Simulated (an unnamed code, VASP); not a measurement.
# BeSiP2: results and run times by method

The system is a crystal of composition BeSiP2. A run at the G₀W₀@PBE level (4 atoms, 4×4×4 k mesh) took 10 min in the unnamed code, on 2 threads of an Arm Neoverse V1.

Cell: 4 atoms, space group R3m, edges of 6.248 Å, angles of 33.7°, 16.69 Å³ per atom. Single points, computed with the unnamed code. Settings: no spin polarisation.

| Method | Basis | k mesh | Gap (eV) | Pressure (GPa) | Largest force (eV/Å) | Wall time | Hardware | Notes |
| --- | --- | --- | --- | --- | --- | --- | --- | --- |
| PBE | PAW, 420 eV | 8×8×8 | 0.18 | 1.1 | 0.229 | 5.9 s | 2 threads, Arm Neoverse V1 | also forces, stress and bands on a path |
| r²SCAN | PAW, 500 eV | 8×8×8 | 0.41 | 0.0 | 0.003 | 11 s | 2 threads, Arm Neoverse V1 | also forces and stress |
| HSE06 | PAW, 420 eV | 4×4×4 | 0.85 | −0.4 | 0.083 | 56 s | 4 threads, Arm Neoverse N1 | also forces, stress, bands on a path and fields on a grid |
| HSE06 | PAW, 420 eV | 6×6×6 | 0.82 | −0.7 | 0.056 | 4.3 min | 2 threads, Arm Neoverse V1 | also forces, stress and bands on a path |
| PBE0 | PAW, 420 eV | 6×6×6 | 1.49 | −0.8 | 0.045 | 2.6 min | 2 threads, AMD EPYC 7R43 (Zen 3) | also forces, stress, bands on a path and fields on a grid |
| G₀W₀@HSE06 | PAW, 420 eV | 4×4×4 | 1.10 | – | – | 3.8 min | 2 threads, Arm Neoverse V1 | 251 empty bands; screening to 140 eV; contour deformation |
| G₀W₀@LDA | PAW, 420 eV | 4×4×4 | 0.82 | – | – | 2.2 min | 2 threads, Arm Neoverse V1 | 251 empty bands; screening to 140 eV; contour deformation |
| G₀W₀@PBE | PAW, 420 eV | 4×4×4 | 0.90 | – | – | 10 min | 2 threads, Arm Neoverse V1 | 461 empty bands; screening to 210 eV; contour deformation |
| G₀W₀@PBE | PAW, 420 eV | 4×4×4 | 0.91 | – | – | 47 s | 1 × NVIDIA H100 + 2 threads, AMD EPYC 7R13 (Zen 3) | 710 empty bands; screening to 260 eV; contour deformation |

No ratio to PBE is drawn for the higher levels, since the runs differ in hardware or settings. The 1.10 eV of G₀W₀@HSE06 is a quasiparticle gap; its starting point has 0.85 eV.

The starting cell is the same as above. Relaxation of cell and atoms, computed with the unnamed code. Settings: plane waves to 420 eV with PAW; a 6×6×6 k mesh; no spin polarisation. HSE06 took 3.7 min on 2 threads of an AMD EPYC 7R43 (Zen 3). Result: relaxed volume 16.56 Å³/atom, gap 0.81 eV.

The cell is the same as at the start above. Single points with forces and stress, run with VASP 6.6.1. Settings: no spin polarisation.

| Method | Basis | k mesh | Gap (eV) | Pressure (GPa) | Largest force (eV/Å) | Hardware | Notes |
| --- | --- | --- | --- | --- | --- | --- | --- |
| PBE | PAW (Be, P, Si), 520 eV | 6×6×6 | 0.19 | 1.0 | 0.212 | 1 MPI rank, Intel Xeon Platinum 8559C (Emerald Rapids) |  |
| r²SCAN | PAW (Be, P, Si), 660 eV | 6×6×6 | 0.42 | −0.2 | 0.066 | 1 MPI rank, AMD EPYC 7R13 (Zen 3) |  |
| HSE06 | PAW (Be, P, Si), 520 eV | 4×4×4 | 0.85 | −0.7 | 0.090 | 1 MPI rank, AMD EPYC 7R13 (Zen 3) | also fields on a grid |

Starting cell: 4 atoms, space group R3m, edges of 6.260 Å, angles of 33.7°, 16.83 Å³ per atom. Relaxations of cell and atoms, run with the unnamed code. Settings: an 8×8×8 k mesh; no spin polarisation. Each run used 2 threads of an AMD EPYC 7R43 (Zen 3).

| Method | Basis | Relaxed volume (Å³/atom) | Gap (eV) | Wall time |
| --- | --- | --- | --- | --- |
| PBEsol | PAW, 420 eV | 16.43 | 0.11 | 10 s |
| r²SCAN | PAW, 500 eV | 16.69 | 0.41 | 26 s |

No ratio is drawn from the two times, since the runs differ in settings.

The G₀W₀@PBE (CPU) run was launched with `dft run input.yaml --threads 2 --pin off --max-ram 3686MiB --backend cpu --events-out ev --progress --plain --runs-dir out`.

Each time is the wall time of a single run on a shared host, where other jobs can slow it. Other jobs may have used the GPU too. The times of the unnamed code are those of a development build of December 2026. Gaps are read on the k mesh, which can miss the band edges. The results hold for the settings shown, and need not be converged.
